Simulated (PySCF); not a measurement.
# C5H7BClF: results and run times by method

C5H7BClF (SMILES CC=CC=C(F)BCl) has 15 atoms, and is taken here as neutral and with spin multiplicity 1. An NMR calculation at the PBE0/pcSseg-1 level (178 basis functions) finished in 55 s in PySCF, on 1 thread of an Intel Xeon at 2.5 GHz.

Neighbour distances include: B–Cl 1.70 Å, C–F 1.37 Å, C–C 1.34 to 1.49 Å, B–C 1.54 Å. NMR calculations, run with PySCF 2.14.0 (with in-house routines). Settings: pcSseg-1 (178 functions); density fitting. Hardware for each run: 1 thread of an Intel Xeon at 2.5 GHz.

| Method | Mean C shielding (ppm) | Mean H shielding (ppm) | HOMO–LUMO gap (eV) | Wall time |
| --- | --- | --- | --- | --- |
| BP86 | 59.7 | 27.11 | 2.85 | 86 s |
| PBE0 | 63.8 | 27.13 | 4.66 | 55 s |

At the same numerical settings on the same kind of machine, PBE0 took about 0.65 times as long as BP86. A ratio under one can come from fewer iterations or a quieter host.

Times are wall-clock times, each measured once on a host shared with other jobs, which makes it rough. The results hold for the settings shown, and need not be converged.
